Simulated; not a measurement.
# How long does r²SCAN take for TiTa4Ru3?

The system is a crystal of composition TiTa4Ru3. A relaxation of cell and atoms at the r²SCAN level (8 atoms, 8×8×8 k mesh) needed 4.3 min, on 1 thread of an Intel Xeon Platinum 8488C (Sapphire Rapids). Every run below took under five minutes.

Starting cell: 8 atoms, space group I4/mmm, edges of 5.522 Å, angles of 104.9°, 111.8° and 111.8°, 16.13 Å³ per atom. Relaxation of cell and atoms, computed with an electronic-structure code. Settings: plane waves to 500 eV with PAW; an 8×8×8 k mesh; no spin polarisation. r²SCAN took 4.3 min on 1 thread of an Intel Xeon Platinum 8488C (Sapphire Rapids). Result: relaxed volume 15.82 Å³/atom, no gap.

Starting cell: 8 atoms, space group I4/mmm, edges of 5.489 Å, angles of 104.8°, 111.9° and 111.9°, 15.83 Å³ per atom. Relaxation of cell and atoms, run with an electronic-structure code. Settings: plane waves to 420 eV with PAW; an 8×8×8 k mesh; no spin polarisation. PBEsol took 3.5 min on 1 thread of an Arm Neoverse V1. Result: relaxed volume 15.56 Å³/atom, no gap.

The r²SCAN run was launched with `dft run input.yaml --threads 1 --pin off --max-ram 2560MiB --backend cpu --events-out ev --progress --plain --runs-dir out`.

Times are wall-clock times, each measured once on a host shared with other jobs, which makes it rough. The program was a development build of December 2026, and later builds may differ in speed. Results belong to these settings; their convergence is not shown here.
